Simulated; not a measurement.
# What PBE and CCSD(T) cost for Na4

Na4 has 4 atoms, and is taken here with a charge of −1 and with spin multiplicity 4, which need not be its ground state. A run at the CCSD(T)/def2-TZVPPD level (140 basis functions) needed 89 s, on 4 threads of an Intel Xeon Platinum 8259CL (Cascade Lake), building on an earlier run. Every run below took under five minutes.

Neighbour distances: Na–Na 3.57 to 4.09 Å. Single points, computed with an electronic-structure code. Settings: unrestricted; no search from other starts; started from an earlier run. Each run used 4 threads of an Intel Xeon Platinum 8259CL (Cascade Lake).

| Method | Basis | Energy (hartree) | Correlation energy (hartree) | Wall time | Notes |
| --- | --- | --- | --- | --- | --- |
| LDA | def2-TZVPD (140 functions) | −645.79644 | – | 1.3 s |  |
| PBE | def2-TZVPD (140 functions) | −648.72107 | – | 2.3 s |  |
| r²SCAN | def2-TZVPD (140 functions) | −649.05220 | – | 4.4 s |  |
| HF | def2-TZVPD (140 functions) | −647.43619 | – | 3.5 s |  |
| LC-ωPBE | def2-TZVPD (140 functions) | −648.89771 | – | 4.9 s |  |
| PBE0 | def2-TZVPD (140 functions) | −648.77570 | – | 3.3 s |  |
| ωB97M-V | def2-TZVPD (140 functions) | −649.08934 | – | 14 s |  |
| MP2 | def2-TZVPD (140 functions) | −648.11379 | −0.67757 | 2.5 s | 4 frozen orbitals |
| RPA@PBE | def2-TZVPD (140 functions) | −648.49432 | −1.08772 | 4.8 s | 4 frozen orbitals |
| CCSD(T) | def2-TZVPPD (140 functions) | −648.16268 | −0.72647 | 89 s | 4 frozen orbitals |

No ratio to PBE/def2-TZVPD is drawn for the higher levels, because of different settings or a start from an earlier run. The highest filled level lies above zero in at least one run, where the extra charge is then held only by the finite basis. ⟨S²⟩ of the unrestricted determinant reaches 4.11, against 3.75 for a pure spin state.

The CCSD(T)/def2-TZVPPD run was launched with `dft run in.yaml --threads 4 --pin off --events-out ev --progress --plain --max-ram 3916MiB`.

Each time is the wall time of a single run on a shared host, where other jobs can slow it. The times of the program are those of a development build of December 2026. Results belong to these settings; their convergence is not shown here.
